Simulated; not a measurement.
# The cost of calculations on SiHBr2F

SiHBr2F (SMILES F[SiH](Br)Br) has 5 atoms, and is taken here as neutral and with spin multiplicity 1. A run at the CCSD(T)/def2-TZVPP level (183 basis functions) finished in 55 s, on 4 threads of an Arm Neoverse V2.

Neighbour distances: Si–Br 2.19 Å, Si–F 1.58 Å, Si–H 1.47 Å. Single points, computed with an electronic-structure code. Each run used 4 threads of an Arm Neoverse V2.

| Method | Basis | Energy (hartree) | Correlation energy (hartree) | HOMO–LUMO gap (eV) | Dipole (D) | Wall time | Notes |
| --- | --- | --- | --- | --- | --- | --- | --- |
| BLYP-D4 | def2-TZVPP (183 functions) | −5538.51661 | – | 6.05 | – | 1.2 s |  |
| revPBE-D4 | def2-TZVPP (183 functions) | −5537.93735 | – | 6.19 | – | 1.2 s |  |
| B97M-V | def2-TZVPP (183 functions) | −5537.43222 | – | 6.92 | – | 4.6 s |  |
| r²SCAN-D4 | def2-TZVPP (183 functions) | −5538.37534 | – | 6.84 | 0.91 | 2.9 s | also forces |
| HSE06-D4 | def2-TZVPP (183 functions) | −5537.65913 | – | 7.57 | – | 2.3 s |  |
| LC-ωPBE | def2-TZVPP (183 functions) | −5537.61077 | – | 13.33 | – | 1.6 s |  |
| PBE0-D4 | def2-TZVPP (183 functions) | −5537.66075 | – | 8.35 | – | 1.9 s |  |
| B2PLYP | def2-TZVPP (183 functions) | −5537.53150 | – | – | – | 3.1 s | 24 frozen orbitals |
| MP2 | def2-QZVPP (335 functions) | −5535.71140 | −1.58439 | – | – | 9.5 s | 24 frozen orbitals |
| RPA@PBE | def2-TZVPP (183 functions) | −5535.33056 | −1.37674 | – | – | 2.5 s | 24 frozen orbitals |
| CCSD(T) | def2-TZVPP (183 functions) | −5534.97372 | −0.95968 | – | – | 55 s | 24 frozen orbitals |

On like hardware and at like settings, B2PLYP/def2-TZVPP took about 2.6 times as long as BLYP-D4/def2-TZVPP, RPA@PBE/def2-TZVPP about 2.1 times and CCSD(T)/def2-TZVPP about 46 times. No ratio to BLYP-D4/def2-TZVPP is drawn for r²SCAN-D4/def2-TZVPP or MP2/def2-QZVPP, since the runs differ in settings.

The CCSD(T)/def2-TZVPP run was launched with `dft run in.yaml --threads 4 --pin off --events-out ev --progress --plain --max-ram 10444MiB`.

Each time is the wall time of a single run on a shared host, where other jobs can slow it. The times of the program are those of a development build of December 2026. Unless noted, its times include a search for a lower state from other starts. The results hold for the settings shown, and need not be converged.
